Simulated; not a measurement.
# COSeSi: results and run times by method

COSeSi has 4 atoms, and is taken here as neutral and with spin multiplicity 1. A run at the CCSD(T)/def2-TZVPP level (152 basis functions) finished in 65 s, on 2 threads of an Arm Neoverse N1. Every run below took under five minutes.

Neighbour distances include: Si–Se 2.48 Å, Se–O 1.90 Å, C–Se 1.73 Å, Si–O 1.69 Å. Single points, run with an electronic-structure code. Settings: def2-TZVPP (152 functions). Each one ran with 2 threads of an Arm Neoverse N1.
- PBE-D4: 3.2 s; energy −2803.68047 hartree
- r²SCAN-D4: 8.0 s; energy −2804.19727 hartree
- B3LYP-D4: 4.8 s; energy −2804.35155 hartree
- PBE0-D4: 4.6 s; energy −2803.76309 hartree, HOMO–LUMO gap 2.95 eV
- ωB97M-V: 17 s; energy −2804.11941 hartree
- CCSD(T) (16 frozen orbitals): 65 s; energy −2802.20613 hartree, correlation energy −0.79832 hartree

At the same numerical settings on the same kind of machine, r²SCAN-D4 took about 2.5 times as long as PBE-D4, ωB97M-V about 5.1 times and CCSD(T) about 20 times.

The CCSD(T) run was launched with `dft run in.yaml --threads 2 --pin off --events-out ev --progress --plain --max-ram 4352MiB`.

Each time is the wall time of a single run on a host shared with other jobs, which makes it rough. The times of the program are those of a development build of December 2026. Unless noted, its times include a search for a lower state from other starts. Results belong to these settings; their convergence is not shown here.
